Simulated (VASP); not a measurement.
# The cost of calculations on W2CO2

The system is a slab of composition W2CO2. A run at the r²SCAN level (5 atoms, 15×15×1 k mesh) needed 16 min in VASP, with 1 MPI rank on an Intel Xeon.

Cell: 5 atoms, edges of 3.094, 3.094 and 34.000 Å, angles of 90°, 90° and 120°. Single points with forces and stress, computed with VASP 6.6.1. Settings: a 15×15×1 k mesh; no spin polarisation.

| Method | Basis | Gap (eV) | Largest force (eV/Å) | Wall time | Hardware | Notes |
| --- | --- | --- | --- | --- | --- | --- |
| PBE-D3(BJ) | PAW (C, O, W_sv), 520 eV | none | 0.104 | 5.5 min | 1 MPI rank, Intel Xeon Platinum 8375C (Ice Lake) | also fields on a grid |
| r²SCAN | PAW (C, O, W_sv), 580 eV | none | 0.173 | 16 min | 1 MPI rank, Intel Xeon |  |

No ratio is drawn from the two times, since the runs differ in hardware and settings. The time of r²SCAN includes a first step with PBE, which took 4.7 min.

Each step of the r²SCAN run was launched with `mpirun -np 1 vasp_std > vasp.out`.

Each time is the wall time of a single run on a shared host, where other jobs can slow it. Results belong to these settings; their convergence is not shown here.
